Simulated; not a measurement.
# The cost of calculations on C11H14O3SnW

C11H14O3SnW has 30 atoms, and is taken here with a charge of −1 and with spin multiplicity 2. A run at the BHLYP-D4/def2-TZVP level (608 basis functions) needed 7.0 s, on one NVIDIA H100 GPU and 2 threads of an AMD EPYC 7R13 (Zen 3), building on an earlier run. Every run below took under a minute.

Neighbour distances include: W–Sn 2.90 Å, W–C 1.98 to 2.40 Å, Sn–C 2.17 to 2.19 Å, C–O 1.17 Å. Single points, run with an electronic-structure code. Settings: def2-TZVP (608 functions); unrestricted; no search from other starts; density fitting; core potential; started from an earlier run. Hardware for each run: one NVIDIA H100 GPU and 2 threads of an AMD EPYC 7R13 (Zen 3).

| Method | Energy (hartree) | Wall time |
| --- | --- | --- |
| PBE-D4 | −934.36722 | 8.5 s |
| r²SCAN-D4 | −934.84532 | 12 s |
| BHLYP-D4 | −934.47195 | 7.0 s |
| CAM-B3LYP-D4 | −934.67515 | 11 s |
| ωB97X-V | −934.79359 | 16 s |

No ratio to PBE-D4 is drawn for the higher levels, because of a start from an earlier run. The highest filled level lies above zero in at least one run, where the extra charge is then held only by the finite basis.

The BHLYP-D4 run was launched with `dft run in.yaml --threads 2 --pin off --events-out ev --progress --plain --max-ram 31744MiB --backend cuda --devices 0, --max-vram 18GiB`.

Each time is the wall time of a single run on a shared host, where other jobs can slow it. Other jobs may have used the GPU too. The times of the program are those of a development build of December 2026. Results belong to these settings; their convergence is not shown here.
